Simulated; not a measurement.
# C6H6BCl at 3 levels of theory: results, times and hardware

C6H6BCl (SMILES C=CC1=CC=CB1Cl) has 14 atoms, and is taken here as neutral and with spin multiplicity 1. A run at the CCSD(T)/def2-SVP level (146 basis functions) needed 91 s, on 2 threads of an Intel Xeon at 2.5 GHz (Skylake/Cascade Lake).

Neighbour distances: B–Cl 1.76 Å, C–C 1.35 to 1.50 Å, B–C 1.57 to 1.60 Å, C–H 1.09 to 1.10 Å. Single points, computed with an electronic-structure code. Each one ran with 2 threads of an Intel Xeon at 2.5 GHz (Skylake/Cascade Lake).

| Method | Basis | Energy (hartree) | Correlation energy (hartree) | Wall time | Notes |
| --- | --- | --- | --- | --- | --- |
| MP2 | def2-TZVPP (343 functions) | −716.19340 | −1.21975 | 43 s | 12 frozen orbitals |
| CCSD(T) | def2-SVP (146 functions) | −715.63626 | −1.09444 | 91 s | 12 frozen orbitals |

No ratio is drawn from the two times, since the runs differ in settings.

Another geometry was used too. Neighbour distances: B–Cl 1.68 Å, C–C 1.33 to 1.47 Å, B–C 1.57 to 1.60 Å, C–H 1.08 to 1.09 Å. Single point, run with an electronic-structure code. Settings: def2-SVP (146 functions); no search from other starts. r²SCAN-D4 took 6.0 s on 2 threads of an Intel Xeon at 2.5 GHz (Skylake/Cascade Lake). Result: energy −716.76088 hartree, HOMO–LUMO gap 1.69 eV.

The CCSD(T)/def2-SVP run was launched with `dft run input.yaml --threads 2 --pin off --max-ram 5220MiB --events-out events.jsonl --progress --plain --runs-dir runs`.

Times are wall-clock times, each measured once on a host shared with other jobs, which makes it rough. The times of the program are those of a development build of December 2026. Unless noted, its times include a search for a lower state from other starts. Results belong to these settings; their convergence is not shown here.
